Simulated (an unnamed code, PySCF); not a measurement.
The cost of calculations on C4H12O2Si

C4H12O2Si has 19 atoms, and is taken here as neutral and with spin multiplicity 1. A run at the MP2/def2-TZVP level (295 basis functions) took 6.5 s in the unnamed code, on 4 threads of an Arm Neoverse V2, building on an earlier run.

Neighbour distances: Si–O 1.66 to 1.67 Å, Si–C 1.87 to 1.88 Å, C–O 1.40 to 1.41 Å, C–H 1.10 to 1.11 Å. Single points, run with the unnamed code. Settings: no search from other starts; started from an earlier run. Hardware for each run: 4 threads of an Arm Neoverse V2.

Method     Basis                      Energy (hartree)  Correlation energy (hartree)  HOMO–LUMO gap (eV)  Dipole (D)  Wall time  Notes
PBE-D4     def2-TZVP (295 functions)  −599.29424        –                             6.28                1.35        4.3 s      also forces
r²SCAN-D4  def2-TZVP (295 functions)  −599.62721        –                             7.29                –           7.5 s
B3LYP-D4   def2-TZVP (295 functions)  −599.88086        –                             7.99                –           5.5 s
LC-ωPBE    def2-TZVP (295 functions)  −599.55184        –                             13.31               –           4.6 s
PBE0-D4    def2-TZVP (295 functions)  −599.35270        –                             8.52                –           7.5 s
B2PLYP     def2-TZVP (295 functions)  −599.44208        –                             –                   –           11 s       11 frozen orbitals
MP2        def2-TZVP (295 functions)  −598.62322        −1.26586                      –                   –           6.5 s      11 frozen orbitals
CCSD(T)    def2-SVP (162 functions)   −598.03474        −1.14590                      –                   –           57 s       11 frozen orbitals

No ratio to PBE-D4/def2-TZVP is drawn for the higher levels, since the runs differ in settings.

Another geometry was used too. Neighbour distances: Si–O 1.64 to 1.65 Å, Si–C 1.85 to 1.86 Å, C–O 1.40 to 1.41 Å, C–H 1.09 to 1.10 Å. NMR calculations, run with PySCF 2.14.0 (with in-house routines). Settings: pcSseg-2 (427 functions); density fitting. Hardware for each run: 2 threads of an Intel Xeon at 2.5 GHz.

Method  Mean C shielding (ppm)  Mean H shielding (ppm)  HOMO–LUMO gap (eV)
KT3     159.2                   29.79                   5.92
B97-2   161.4                   29.84                   7.88

The MP2/def2-TZVP run was launched with:
    dft run in.yaml --threads 4 --pin off --events-out ev --progress --plain --max-ram 4787MiB

Times are wall-clock times, each measured once on a host shared with other jobs, which makes it rough. The unnamed code was a development build of December 2026, and later builds may differ in speed. Results belong to these settings; their convergence is not shown here.
